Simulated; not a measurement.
# The cost of calculations on In3AlSb4

The system is a crystal of composition In3AlSb4. A run at the r²SCAN level (8 atoms, 6×6×6 k mesh) took 28 s, on 4 threads of an Intel Xeon Platinum 8488C (Sapphire Rapids), building on an earlier run.

Cell: 8 atoms, space group P-43m, edges of 6.527 Å, angles of 90°, 34.76 Å³ per atom. Single points, run with an electronic-structure code. Settings: no spin polarisation. Each one ran with 4 threads of an Intel Xeon Platinum 8488C (Sapphire Rapids).

| Method | Basis | k mesh | Gap (eV) | Pressure (GPa) | Wall time | Notes |
| --- | --- | --- | --- | --- | --- | --- |
| PBE | PAW, 420 eV | 4×4×4 | none | 0.1 | 3.9 s | also forces and stress |
| r²SCAN | PAW, 500 eV | 6×6×6 | 0.30 | – | 28 s | started from an earlier run; also bands on a path |

No ratio is drawn from the two times, since the runs differ in settings.

The r²SCAN run was launched with `dft run input.yaml --threads 4 --pin off --max-ram 8192MiB --backend cpu --events-out ev --progress --plain --runs-dir out`.

Times are wall-clock times, each measured once on a shared host, where other jobs can slow it. The program was a development build of December 2026, and later builds may differ in speed. Gaps are read on the k mesh, which can miss the band edges. The results hold for the settings shown, and need not be converged.
